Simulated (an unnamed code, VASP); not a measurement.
# How long does r²SCAN take for BePbN2?

The system is a crystal of composition BePbN2. A relaxation of cell and atoms at the r²SCAN+rVV10 level (8 atoms, 12×12×2 k mesh) took 35 s in the unnamed code, on 4 threads of an Arm Neoverse V1.

Starting cell: 8 atoms, space group P6_3/mmc, edges of 3.047, 3.047 and 12.155 Å, angles of 90°, 90° and 120°, 12.22 Å³ per atom. Relaxation of cell and atoms, computed with the unnamed code. Further output: fields on a grid. Settings: plane waves to 500 eV with PAW; a 12×12×2 k mesh; no spin polarisation. r²SCAN+rVV10 took 35 s on 4 threads of an Arm Neoverse V1. Result: relaxed volume 12.24 Å³/atom, no gap.

The cell is the same as at the start above. Single point with forces and stress, run with VASP 6.6.1. Settings: plane waves to 600 eV with PAW (Be, N, Pb_d); a 9×9×2 k mesh; no spin polarisation; PBEsol. Result: no gap, pressure 0.2 GPa, largest force 0.191 eV/Å.

The r²SCAN+rVV10 run was launched with `dft run input.yaml --threads 4 --pin off --max-ram 4608MiB --backend cpu --events-out ev --progress --plain --runs-dir out`.

Each time is the wall time of a single run on a host shared with other jobs, which makes it rough. The unnamed code was a development build of December 2026, and later builds may differ in speed. Results belong to these settings; their convergence is not shown here.
